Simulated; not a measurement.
# The cost of calculations on C9H21ClSi

C9H21ClSi has 32 atoms, and is taken here with a charge of +1 and with spin multiplicity 2. A run at the PBE0-DH/pcseg-2 level (632 basis functions) took 25 s, on one NVIDIA H100 GPU and 11 threads of an AMD EPYC 7R13 (Zen 3). Every run below took under a minute.

Neighbour distances: Si–Cl 2.09 Å, Si–C 1.89 Å, C–C 1.53 Å, C–H 1.09 to 1.10 Å. Single point, run with an electronic-structure code. Settings: pcseg-2 (632 functions); unrestricted. PBE0-DH (19 frozen orbitals) took 25 s on one NVIDIA H100 GPU and 11 threads of an AMD EPYC 7R13 (Zen 3). Result: energy −1104.46702 hartree.

Another geometry was used too. Neighbour distances: Si–Cl 2.09 Å, Si–C 1.88 to 1.92 Å, C–C 1.48 to 1.56 Å, C–H 0.98 to 1.19 Å. The geometry need not be a minimum. Single point with forces, computed with an electronic-structure code. Settings: cc-pVTZ (632 functions); unrestricted. B2GP-PLYP (19 frozen orbitals) took 30 s on one NVIDIA H100 GPU and 11 threads of an AMD EPYC 7R13 (Zen 3). Result: energy −1104.42277 hartree.

The PBE0-DH/pcseg-2 run was launched with `dft run in.yaml --threads 11 --pin off --events-out ev --progress --plain --max-ram 174080MiB --backend cuda --devices 0, --max-vram 75GiB`.

Times are wall-clock times, each measured once on a shared host, where other jobs can slow it. The times of the program are those of a development build of December 2026. Unless noted, its times include a search for a lower state from other starts. Results belong to these settings; their convergence is not shown here.
